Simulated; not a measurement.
Timings for C7H12O3: PBE and PBE0

C7H12O3 (SMILES CC(=O)OC(=O)C(C)(C)C) has 22 atoms, and is taken here as neutral and with spin multiplicity 1. A geometry optimisation at the PBE0-D4/def2-TZVP level (382 basis functions) needed 2.0 min, on 8 threads of an Intel Xeon Platinum 8375C (Ice Lake). Every run below took under five minutes.

Neighbour distances at the start: C–O 1.20 to 1.40 Å, C–C 1.50 to 1.54 Å, C–H 1.10 to 1.11 Å. Geometry optimisation, run with an electronic-structure code. Settings: def2-TZVP (382 functions). PBE0-D4 took 2.0 min on 8 threads of an Intel Xeon Platinum 8375C (Ice Lake). Result: energy −499.31132 hartree, dipole 3.75 D.

Neighbour distances at the start: C–O 1.19 to 1.38 Å, C–C 1.50 to 1.53 Å, C–H 1.09 Å. Geometry optimisation, run with an electronic-structure code. Settings: def2-SVP (200 functions). PBE-D4 took 32 s on 8 threads of an Intel Xeon Platinum 8375C (Ice Lake). Result: energy −498.72421 hartree, dipole 3.48 D.

The PBE0-D4/def2-TZVP run was launched with:
    dft run input.yaml --threads 8 --pin off --max-ram 22528MiB --backend cpu --events-out ev --progress --plain --runs-dir out

Each time is the wall time of a single run on a host shared with other jobs, which makes it rough. The times of the program are those of a development build of December 2026. Unless noted, its times include a search for a lower state from other starts. Results belong to these settings; their convergence is not shown here.
